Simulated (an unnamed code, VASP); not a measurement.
# The cost of calculations on Ca2Pb

The system is a crystal of composition Ca2Pb. A run at the G₀W₀@PBE level (3 atoms, 4×4×4 k mesh) finished in 24 s in the unnamed code, on one NVIDIA H100 GPU and 2 threads of an AMD EPYC 7R13 (Zen 3).

Cell: 3 atoms, space group Fm-3m, edges of 5.366 Å, angles of 60°, 36.41 Å³ per atom. Single points, run with the unnamed code. Settings: a 4×4×4 k mesh; no spin polarisation.

| Method | Basis | Gap (eV) | Pressure (GPa) | Wall time | Hardware | Notes |
| --- | --- | --- | --- | --- | --- | --- |
| PBE | PAW, 420 eV | 0.64 | 0.5 | 0.51 s | 4 threads, Arm Neoverse V2 | also forces and stress |
| r²SCAN | PAW, 500 eV | 0.89 | 0.0 | 1.5 s | 4 threads, Arm Neoverse V1 | also forces and stress |
| HF | PAW, 420 eV | 5.21 | 3.5 | 56 s | 2 threads, Arm Neoverse V2 | also forces, stress, bands on a path and fields on a grid |
| HSE06 | PAW, 420 eV | 1.02 | 0.3 | 16 s | 1 × NVIDIA H100 + 2 threads, AMD EPYC 7R13 (Zen 3) | also forces, stress and bands on a path |
| PBE0 | PAW, 420 eV | 1.63 | 0.2 | 18 s | 1 × NVIDIA H100 + 2 threads, AMD EPYC 7R13 (Zen 3) | also forces, stress and bands on a path |
| G₀W₀@HSE06 | PAW, 420 eV | 1.25 | – | 93 s | 1 × NVIDIA H100 + 2 threads, AMD EPYC 7R13 (Zen 3) | 809 empty bands; screening to 220 eV; contour deformation |
| G₀W₀@PBE | PAW, 420 eV | 1.05 | – | 24 s | 1 × NVIDIA H100 + 2 threads, AMD EPYC 7R13 (Zen 3) | 809 empty bands; screening to 220 eV; contour deformation |
| G₀W₀@PBE0 | PAW, 420 eV | 1.45 | – | 1.8 min | 1 × NVIDIA H100 + 2 threads, AMD EPYC 7R13 (Zen 3) | 809 empty bands; screening to 220 eV; contour deformation |

No ratio to PBE is drawn for the higher levels, since the runs differ in hardware and settings. The gap is 0.38 eV wider with HSE06 than with PBE. The 1.25 eV of G₀W₀@HSE06 is a quasiparticle gap; its starting point has 1.02 eV.

The cell is the same as above. Single points, run with VASP 6.6.1. Settings: no spin polarisation. Each run used 1 MPI rank on an Intel Xeon Platinum 8375C (Ice Lake).

| Method | Basis | k mesh | Gap (eV) | Pressure (GPa) | Notes |
| --- | --- | --- | --- | --- | --- |
| PBE | PAW (Ca_sv, Pb_d), 500 eV | 4×4×4 | 0.64 | 0.6 | also fields on a grid |
| r²SCAN | PAW (Ca_sv, Pb_d), 550 eV | 6×6×6 | 0.90 | 0.1 |  |
| HF | PAW (Ca_sv, Pb_d), 400 eV | 4×4×4 | 5.30 | 3.5 |  |
| PBE0 | PAW (Ca_sv, Pb_d), 400 eV | 4×4×4 | 1.66 | 0.3 |  |

The starting cell is the same as above. Relaxation of cell and atoms, computed with the unnamed code. Settings: plane waves to 420 eV with PAW; a 4×4×4 k mesh; no spin polarisation. HSE06 took 25 s on one NVIDIA H100 GPU and 2 threads of an AMD EPYC 7R13 (Zen 3). Result: relaxed volume 36.74 Å³/atom, gap 1.02 eV.

Starting cell: 3 atoms, space group Fm-3m, edges of 5.401 Å, angles of 60°, 37.13 Å³ per atom. Relaxations of cell and atoms, computed with the unnamed code. Settings: a 6×6×6 k mesh; no spin polarisation.

| Method | Basis | Relaxed volume (Å³/atom) | Gap (eV) | Wall time | Hardware |
| --- | --- | --- | --- | --- | --- |
| PBE-D3(BJ) | PAW, 420 eV | 35.46 | 0.64 | 12 s | 1 thread, Arm Neoverse V1 |
| r²SCAN | PAW, 500 eV | 36.41 | 0.90 | 21 s | 2 threads, Arm Neoverse N1 |

No ratio is drawn from the two times, since the runs differ in hardware and settings.

The r²SCAN (unnamed code, relaxation) run was launched with `dft run input.yaml --threads 2 --pin off --max-ram 2211MiB --backend cpu --events-out ev --progress --plain --runs-dir out`.

Each time is the wall time of a single run on a host shared with other jobs, which makes it rough. Other jobs may have used the GPU too. The unnamed code was a development build of December 2026, and later builds may differ in speed. Gaps are read on the k mesh, which can miss the band edges. The results hold for the settings shown, and need not be converged.
